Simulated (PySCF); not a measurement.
# The cost of calculations on C6H14O

C6H14O (SMILES CC(C)(C)CCO) has 21 atoms, and is taken here as neutral and with spin multiplicity 1. An NMR calculation at the PBE0/pcSseg-1 level (189 basis functions) needed 29 s in PySCF, on 1 thread of an Arm Neoverse V2.

Neighbour distances: C–O 1.41 Å, C–C 1.53 to 1.54 Å, O–H 0.96 Å, C–H 1.09 to 1.10 Å. NMR calculations with field gradients, computed with PySCF 2.14.0 (with in-house routines). Settings: pcSseg-1 (189 functions); density fitting. Hardware for each run: 1 thread of an Arm Neoverse V2.

| Method | Mean C shielding (ppm) | Mean H shielding (ppm) | HOMO–LUMO gap (eV) | Wall time |
| --- | --- | --- | --- | --- |
| HCTH407 | 142.1 | 30.28 | 6.26 | 39 s |
| PBE0 | 146.3 | 30.36 | 8.80 | 29 s |

No cost ratio is given, since the runs differ in settings.

Each time is the wall time of a single run on a shared host, where other jobs can slow it. The results hold for the settings shown, and need not be converged.
